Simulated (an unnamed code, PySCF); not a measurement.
# C3H2FN3 at 4 levels of theory: results, times and hardware

C3H2FN3 (SMILES Fc1cncnn1) has 9 atoms, and is taken here as neutral and with spin multiplicity 1. A run at the CCSD(T)/def2-SVP level (108 basis functions) finished in 18 s in the unnamed code, on 2 threads of an Arm Neoverse V1.

Neighbour distances include: C–F 1.32 Å, N–N 1.33 Å, C–N 1.31 to 1.34 Å, C–C 1.40 Å. Single points, computed with the unnamed code. Each run used 2 threads of an Arm Neoverse V1.

| Method | Basis | Energy (hartree) | Correlation energy (hartree) | Wall time | Notes |
| --- | --- | --- | --- | --- | --- |
| MP2 | def2-TZVPP (245 functions) | −378.93069 | −1.29250 | 8.4 s | 7 frozen orbitals |
| CCSD(T) | def2-SVP (108 functions) | −378.29118 | −1.10124 | 18 s | 7 frozen orbitals |

No cost ratio is given, since the runs differ in settings.

Another geometry was used too. Neighbour distances include: C–F 1.33 Å, N–N 1.30 Å, C–N 1.31 to 1.33 Å, C–C 1.40 Å. NMR calculation with field gradients and a triplet excitation, run with PySCF 2.14.0 (with in-house routines). Settings: pcSseg-1 (129 functions); density fitting; PBE0. Result: mean C shielding 25.6 ppm, mean H shielding 22.39 ppm, HOMO–LUMO gap 4.91 eV.

Neighbour distances include: C–F 1.33 Å, N–N 1.30 Å, C–N 1.31 to 1.33 Å, C–C 1.40 Å. Single point, run with the unnamed code. Settings: def2-SVP (108 functions); no search from other starts. r²SCAN-D4 took 2.0 s on 2 threads of an Arm Neoverse V1. Result: energy −379.07980 hartree.

The CCSD(T)/def2-SVP run was launched with `dft run input.yaml --threads 2 --pin off --max-ram 4350MiB --events-out events.jsonl --progress --plain --runs-dir runs`.

Each time is the wall time of a single run on a host shared with other jobs, which makes it rough. The times of the unnamed code are those of a development build of December 2026. Unless noted, its times include a search for a lower state from other starts. Results belong to these settings; their convergence is not shown here.
